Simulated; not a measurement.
# Timings for C4H8FNO2: r²SCAN, CCSD(T) and more

C4H8FNO2 (SMILES CN=C(O)C(F)OC) has 16 atoms, and is taken here as neutral and with spin multiplicity 1. A run at the CCSD(T)/def2-SVP level (152 basis functions) took 2.5 min, on 2 threads of an Intel Xeon at 2.5 GHz (Skylake/Cascade Lake). Every run below took under five minutes.

Neighbour distances include: C–F 1.39 Å, C–O 1.35 to 1.42 Å, C–N 1.26 to 1.45 Å, C–C 1.52 Å. Single points, computed with an electronic-structure code. Each run used 2 threads of an Intel Xeon at 2.5 GHz (Skylake/Cascade Lake).
- MP2 (def2-TZVPP, 360 functions; 8 frozen orbitals): 51 s; energy −461.49519 hartree, correlation energy −1.59163 hartree
- CCSD(T) (def2-SVP, 152 functions; 8 frozen orbitals): 2.5 min; energy −460.71785 hartree, correlation energy −1.35840 hartree

No ratio is drawn from the two times, since the runs differ in settings.

Another geometry was used too. Neighbour distances include: C–F 1.39 Å, C–O 1.34 to 1.42 Å, C–N 1.25 to 1.43 Å, C–C 1.53 Å. Single point, run with an electronic-structure code. Settings: def2-SVP (152 functions); no search from other starts. r²SCAN-D4 took 7.5 s on 2 threads of an Intel Xeon at 2.5 GHz (Skylake/Cascade Lake). Result: energy −461.66761 hartree, HOMO–LUMO gap 5.43 eV.

The CCSD(T)/def2-SVP run was launched with `dft run input.yaml --threads 2 --pin off --max-ram 5220MiB --events-out events.jsonl --progress --plain --runs-dir runs`.

Each time is the wall time of a single run on a shared host, where other jobs can slow it. The times of the program are those of a development build of December 2026. Unless noted, its times include a search for a lower state from other starts. Results belong to these settings; their convergence is not shown here.
